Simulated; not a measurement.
# What r²SCAN and PBE0 cost for C4H6N2Se

C4H6N2Se (SMILES Nc1cc[se]c1N) has 13 atoms, and is taken here as neutral and with spin multiplicity 3, which need not be its ground state. A run at the PBE0/def2-SVPD level (209 basis functions) took 49 s, on 2 threads of an Intel Xeon at 2.5 GHz (Skylake/Cascade Lake). Every run below took under a minute.

Neighbour distances include: C–Se 1.86 to 1.91 Å, C–N 1.39 to 1.40 Å, C–C 1.37 to 1.44 Å, N–H 1.02 Å. Single point, run with an electronic-structure code. Settings: def2-SVPD (209 functions); unrestricted. PBE0 took 49 s on 2 threads of an Intel Xeon at 2.5 GHz (Skylake/Cascade Lake). Result: energy −2665.90662 hartree.

Another geometry was used too. Neighbour distances include: C–Se 1.86 to 1.90 Å, C–N 1.40 Å, C–C 1.35 to 1.42 Å, N–H 1.01 Å. Single point, computed with an electronic-structure code. Settings: def2-SVP (146 functions); unrestricted; no search from other starts. r²SCAN-D4 took 12 s on 2 threads of an Intel Xeon at 2.5 GHz (Skylake/Cascade Lake). Result: energy −2666.32108 hartree.

The PBE0/def2-SVPD run was launched with `dft run input.yaml --threads 2 --pin off --max-ram 5220MiB --events-out events.jsonl --progress --plain --runs-dir runs`.

Each time is the wall time of a single run on a host shared with other jobs, which makes it rough. The program was a development build of December 2026, and later builds may differ in speed. Unless noted, its times include a search for a lower state from other starts. The results hold for the settings shown, and need not be converged.
